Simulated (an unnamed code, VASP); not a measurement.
# HfCo2Sn at 2 levels of theory: results, times and hardware

The system is a crystal of composition HfCo2Sn. A relaxation of cell and atoms at the r²SCAN level (4 atoms, 12×12×12 k mesh) took 8.2 min in the unnamed code, on 1 thread of an Arm Neoverse V1.

Starting cell: 4 atoms, space group Fm-3m, edges of 4.427 Å, angles of 60°, 15.34 Å³ per atom. Relaxation of cell and atoms, run with the unnamed code. Further output: populations. Settings: plane waves to 500 eV with PAW; a 12×12×12 k mesh; spin-polarised. r²SCAN took 8.2 min on 1 thread of an Arm Neoverse V1. Result: relaxed volume 15.05 Å³/atom, no gap, net moment 2.00 μB.

The cell is the same as at the start above. Single point with populations, run with VASP 6.6.1. Settings: plane waves to 600 eV with PAW (Co, Hf_pv, Sn_d); a 6×6×6 k mesh; spin-polarised; PBE, with 1 MPI rank on an Intel Xeon Platinum 8488C (Sapphire Rapids). Result: no gap, pressure −0.7 GPa, net moment 2.00 μB.

The r²SCAN run was launched with `dft run input.yaml --threads 1 --pin off --max-ram 2560MiB --backend cpu --events-out ev --progress --plain --runs-dir out`.

Each time is the wall time of a single run on a shared host, where other jobs can slow it. The times of the unnamed code are those of a development build of December 2026. With spin, its times can include a search for a lower state. Some runs may not have reached the lowest state. Results belong to these settings; their convergence is not shown here.
